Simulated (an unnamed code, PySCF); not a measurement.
# C4H8Se at 3 levels of theory: results, times and hardware

C4H8Se (SMILES [SeH]CC1CC1) has 13 atoms, and is taken here as neutral and with spin multiplicity 1.

Neighbour distances: C–Se 1.98 Å, C–C 1.50 Å, Se–H 1.45 Å, C–H 1.08 to 1.09 Å. Single points, run with the unnamed code. Each one ran with 2 threads of an Intel Xeon at 2.7 GHz.
- r²SCAN-D4 (def2-SVP, 128 functions; no search from other starts): 2.4 s; energy −2558.24766 hartree
- HF (STO-3G, 46 functions): 0.39 s; energy −2527.79888 hartree

No ratio is drawn from the two times, since the runs differ in settings.

Neighbour distances: C–Se 1.98 Å, C–C 1.50 Å, Se–H 1.45 Å, C–H 1.08 to 1.09 Å. TDDFT calculation with polarisability and fields on a grid, run with PySCF 2.14.0 (with in-house routines). Settings: def2-SVPD (185 functions); density fitting; PBE0 (6 singlets and 2 triplets). Result: lowest singlet excitation 4.91 eV, HOMO–LUMO gap 6.47 eV.

The r²SCAN-D4/def2-SVP run was launched with `dft run input.yaml --threads 2 --pin off --max-ram 4350MiB --events-out events.jsonl --progress --plain --runs-dir runs`.

Times are wall-clock times, each measured once on a shared host, where other jobs can slow it. The times of the unnamed code are those of a development build of December 2026. Unless noted, its times include a search for a lower state from other starts. Results belong to these settings; their convergence is not shown here.
